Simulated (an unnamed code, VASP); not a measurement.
# The cost of calculations on RbO3I

The system is a periodic cell of composition RbO3I. A relaxation of cell and atoms at the r²SCAN+rVV10 level (10 atoms, 4×4×4 k mesh) finished in 49 s in the unnamed code, on 4 threads of an Arm Neoverse V2.

Starting cell: 10 atoms, edges of 6.368 Å, angles of 59.4°, 18.00 Å³ per atom. Relaxation of cell and atoms, run with the unnamed code. Further output: fields on a grid. Settings: plane waves to 500 eV with PAW; a 4×4×4 k mesh; no spin polarisation. r²SCAN+rVV10 took 49 s on 4 threads of an Arm Neoverse V2. Result: relaxed volume 18.03 Å³/atom, gap 3.06 eV.

The cell is the same as at the start above. Single point with forces and stress, run with VASP 6.6.1. Settings: plane waves to 600 eV with PAW (I, O, Rb_sv); a 4×4×4 k mesh; no spin polarisation; PBEsol. Result: gap 2.44 eV, pressure −0.2 GPa, largest force 0.065 eV/Å.

The r²SCAN+rVV10 run was launched with `dft run input.yaml --threads 4 --pin off --max-ram 4608MiB --backend cpu --events-out ev --progress --plain --runs-dir out`.

Each time is the wall time of a single run on a host shared with other jobs, which makes it rough. The unnamed code was a development build of December 2026, and later builds may differ in speed. Gaps are read on the k mesh, which can miss the band edges. Results belong to these settings; their convergence is not shown here.
